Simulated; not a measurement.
# NaInNH2I at 4 levels of theory: results, times and hardware

NaInNH2I has 6 atoms, and is taken here as neutral and with spin multiplicity 1. A run at the CCSD(T)/def2-SVP level (91 basis functions) needed 35 s, on 1 thread of an Intel Xeon at 2.5 GHz (Skylake/Cascade Lake).

Neighbour distances include: In–I 3.13 Å, Na–I 2.88 Å, Na–In 3.57 Å, In–N 2.31 Å. Single points, computed with an electronic-structure code. Settings: core potential. Hardware for each run: 1 thread of an Intel Xeon at 2.5 GHz (Skylake/Cascade Lake).
- PBE0 (def2-TZVPD, 205 functions; also forces): 34 s; energy −706.10424 hartree, HOMO–LUMO gap 4.33 eV, dipole 6.07 D
- MP2 (def2-TZVPP, 191 functions; 10 frozen orbitals): 24 s; energy −704.67730 hartree, correlation energy −1.17307 hartree
- CCSD(T) (def2-SVP, 91 functions; 10 frozen orbitals): 35 s; energy −703.78593 hartree, correlation energy −0.41877 hartree

No ratio to PBE0/def2-TZVPD is drawn for MP2/def2-TZVPP or CCSD(T)/def2-SVP, since the runs differ in settings.

Another geometry was used too. Neighbour distances include: In–I 3.02 Å, Na–I 2.94 Å, Na–In 3.54 Å, In–N 2.34 Å. Single point, computed with an electronic-structure code. Settings: def2-SVP (91 functions); no search from other starts; core potential. r²SCAN-D4 took 6.7 s on 1 thread of an Intel Xeon at 2.5 GHz (Skylake/Cascade Lake). Result: energy −706.24437 hartree.

The CCSD(T)/def2-SVP run was launched with `dft run input.yaml --threads 1 --pin off --max-ram 2610MiB --events-out events.jsonl --progress --plain --runs-dir runs`.

Each time is the wall time of a single run on a shared host, where other jobs can slow it. The program was a development build of December 2026, and later builds may differ in speed. Unless noted, its times include a search for a lower state from other starts. Results belong to these settings; their convergence is not shown here.
